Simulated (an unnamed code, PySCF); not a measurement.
# Timings for C4H6O: KT3, MP2 and more

C4H6O (SMILES O=CC1CC1) has 11 atoms, and is taken here as neutral and with spin multiplicity 1. A run at the MP2/def2-TZVPP level (239 basis functions) finished in 2.6 s in the unnamed code, on 4 threads of an Arm Neoverse V1.

Neighbour distances: C–O 1.20 Å, C–C 1.47 to 1.51 Å, C–H 1.08 to 1.12 Å. NMR calculations, computed with PySCF 2.14.0 (with in-house routines). Settings: pcSseg-2 (264 functions); density fitting. Hardware for each run: 2 threads of an Intel Xeon at 2.5 GHz.

| Method | Mean C shielding (ppm) | Mean H shielding (ppm) | HOMO–LUMO gap (eV) | Notes |
| --- | --- | --- | --- | --- |
| KT3 | 125.2 | 29.30 | 4.30 |  |
| B97-2 | 123.9 | 29.30 | 6.44 |  |
| PBE0 | 123.5 | 29.18 | 6.79 | also field gradients |
| ωB97X-D | 123.2 | 29.30 | 10.56 |  |

At the same numerical settings on the same kind of machine, ωB97X-D took about as long as KT3. No ratio to KT3 is drawn for PBE0, since the runs differ in settings.

Another geometry was used too. Neighbour distances: C–O 1.21 Å, C–C 1.48 to 1.52 Å, C–H 1.09 to 1.12 Å. Single points, run with the unnamed code. Each one ran with 4 threads of an Arm Neoverse V1.

| Method | Basis | Energy (hartree) | Correlation energy (hartree) | Wall time | Notes |
| --- | --- | --- | --- | --- | --- |
| MP2 | def2-TZVPP (239 functions) | −230.76505 | −0.88976 | 2.6 s | 5 frozen orbitals |
| CCSD(T) | def2-SVP (100 functions) | −230.40670 | −0.79121 | 4.2 s | 5 frozen orbitals |

No ratio is drawn from the two times, since the runs differ in settings.

Another geometry was used too. Neighbour distances: C–O 1.20 Å, C–C 1.47 to 1.52 Å, C–H 1.08 to 1.11 Å. Single point, computed with the unnamed code. Settings: def2-SVP (100 functions); no search from other starts. r²SCAN-D4 took 0.97 s on 4 threads of an Arm Neoverse V1. Result: energy −230.91446 hartree.

The MP2/def2-TZVPP run was launched with `dft run input.yaml --threads 4 --pin off --max-ram 8700MiB --events-out events.jsonl --progress --plain --runs-dir runs`.

Each time is the wall time of a single run on a shared host, where other jobs can slow it. The times of the unnamed code are those of a development build of December 2026. Unless noted, its times include a search for a lower state from other starts. Results belong to these settings; their convergence is not shown here.
